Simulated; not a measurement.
# C20H12Se5 at 3 levels of theory: results, times and hardware

C20H12Se5 has 37 atoms, and is taken here with a charge of +1 and with spin multiplicity 2. A run at the PBE0-D4/def2-TZVP level (932 basis functions) finished in 33 s, on one NVIDIA H100 GPU and 2 threads of an AMD EPYC 7R13 (Zen 3). Every run below took under a minute.

Neighbour distances: C–Se 1.87 to 1.90 Å, C–C 1.38 to 1.44 Å, C–H 1.10 Å. Single points, computed with an electronic-structure code. Settings: def2-TZVP (932 functions); unrestricted; no search from other starts; density fitting. Each run used one NVIDIA H100 GPU and 2 threads of an AMD EPYC 7R13 (Zen 3).
- BLYP-D4 (started from an earlier run): 12 s; energy −12777.14773 hartree
- PBE-D4 (started from an earlier run): 12 s; energy −12774.44206 hartree
- PBE0-D4: 33 s; energy −12774.83991 hartree

No ratio to PBE-D4 is drawn for PBE0-D4, since the runs differ in settings.

The PBE0-D4 run was launched with `dft run in.yaml --threads 2 --pin off --events-out ev --progress --plain --max-ram 22528MiB --backend cuda --devices 0, --max-vram 18GiB`.

Times are wall-clock times, each measured once on a shared host, where other jobs can slow it. Other jobs may have used the GPU too. The times of the program are those of a development build of December 2026. Results belong to these settings; their convergence is not shown here.
